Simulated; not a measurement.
# Au3Sb at 2 levels of theory: results, times and hardware

The system is a crystal of composition Au3Sb. A relaxation at fixed volume at the r²SCAN level (4 atoms, 10×10×10 k mesh) needed 37 s, on 4 threads of an Arm Neoverse V1.

Starting cell: 4 atoms, space group I4/mmm, edges of 5.312 Å, angles of 132.5°, 132.5° and 69.4°, 19.98 Å³ per atom. Relaxation at fixed volume, computed with an electronic-structure code. Settings: plane waves to 500 eV with PAW; a 10×10×10 k mesh; no spin polarisation. r²SCAN took 37 s on 4 threads of an Arm Neoverse V1. Result: no gap.

The starting cell is the same as at the start above. Relaxation of cell and atoms, run with an electronic-structure code. Settings: plane waves to 420 eV with PAW; a 16×16×16 k mesh; no spin polarisation. PBE took 1.8 min on 1 thread of an Intel Xeon 6975P-C (Granite Rapids). Result: relaxed volume 19.90 Å³/atom, no gap.

The r²SCAN run was launched with `dft run input.yaml --threads 4 --pin off --max-ram 8192MiB --backend cpu --events-out ev --progress --plain --runs-dir out`.

Times are wall-clock times, each measured once on a shared host, where other jobs can slow it. The times of the program are those of a development build of December 2026. The results hold for the settings shown, and need not be converged.
